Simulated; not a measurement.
# The cost of calculations on C5H9BOSi

C5H9BOSi (SMILES BC1=CC=C(OC)[SiH2]1) has 17 atoms, and is taken here as neutral and with spin multiplicity 1. A run at the CCSD(T)/def2-SVP level (161 basis functions) finished in 2.4 min, on 2 threads of an Intel Xeon at 2.5 GHz (Skylake/Cascade Lake). Every run below took under five minutes.

Neighbour distances include: Si–C 1.87 to 1.91 Å, C–O 1.32 to 1.41 Å, C–C 1.37 to 1.45 Å, B–C 1.52 Å. Single points, computed with an electronic-structure code. Each one ran with 2 threads of an Intel Xeon at 2.5 GHz (Skylake/Cascade Lake).
- MP2 (def2-TZVPP, 385 functions; 12 frozen orbitals): 62 s; energy −584.37336 hartree, correlation energy −1.25045 hartree
- CCSD(T) (def2-SVP, 161 functions; 12 frozen orbitals): 2.4 min; energy −583.81988 hartree, correlation energy −1.12999 hartree

No cost ratio is given, since the runs differ in settings.

Another geometry was used too. Neighbour distances include: Si–C 1.89 to 1.91 Å, C–O 1.34 to 1.41 Å, C–C 1.35 to 1.43 Å, B–C 1.52 Å. Single point, computed with an electronic-structure code. Settings: def2-SVP (161 functions); no search from other starts. r²SCAN-D4 took 7.5 s on 2 threads of an Intel Xeon at 2.5 GHz (Skylake/Cascade Lake). Result: energy −584.93977 hartree, HOMO–LUMO gap 2.93 eV.

The CCSD(T)/def2-SVP run was launched with `dft run input.yaml --threads 2 --pin off --max-ram 5220MiB --events-out events.jsonl --progress --plain --runs-dir runs`.

Times are wall-clock times, each measured once on a host shared with other jobs, which makes it rough. The program was a development build of December 2026, and later builds may differ in speed. Unless noted, its times include a search for a lower state from other starts. Results belong to these settings; their convergence is not shown here.
